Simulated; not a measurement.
Timings for CH3ClTe: PBE, CCSD(T) and more

CH3ClTe has 6 atoms, and is taken here as neutral and with spin multiplicity 1. A run at the CCSD(T)/def2-TZVPP level (165 basis functions) finished in 62 s, on 2 threads of an Arm Neoverse V2. Every run below took under five minutes.

Neighbour distances: C–Te 1.94 Å, Cl–H 1.29 Å, C–H 1.09 Å. No bond of normal length joins HCl and CH2Te, which come within 2.46 Å. Single points, computed with an electronic-structure code. Settings: def2-TZVPP (165 functions); core potential. Each one ran with 2 threads of an Arm Neoverse V2.

Method     Energy (hartree)  Correlation energy (hartree)  HOMO–LUMO gap (eV)  Wall time  Notes
PBE-D4     −767.87052        –                             –                   2.1 s
r²SCAN-D4  −768.16312        –                             –                   5.5 s
B3LYP-D4   −768.23354        –                             –                   2.8 s
PBE0-D4    −767.92543        –                             2.93                2.7 s
ωB97M-V    −768.03530        –                             –                   8.5 s
CCSD(T)    −766.96676        −0.87650                      –                   62 s       10 frozen orbitals

With matching settings and hardware, r²SCAN-D4 took about 2.6 times as long as PBE-D4, ωB97M-V about 4.0 times and CCSD(T) about 29 times.

The CCSD(T) run was launched with:
    dft run in.yaml --threads 2 --pin off --events-out ev --progress --plain --max-ram 4352MiB

Times are wall-clock times, each measured once on a host shared with other jobs, which makes it rough. The times of the program are those of a development build of December 2026. Unless noted, its times include a search for a lower state from other starts. Results belong to these settings; their convergence is not shown here.
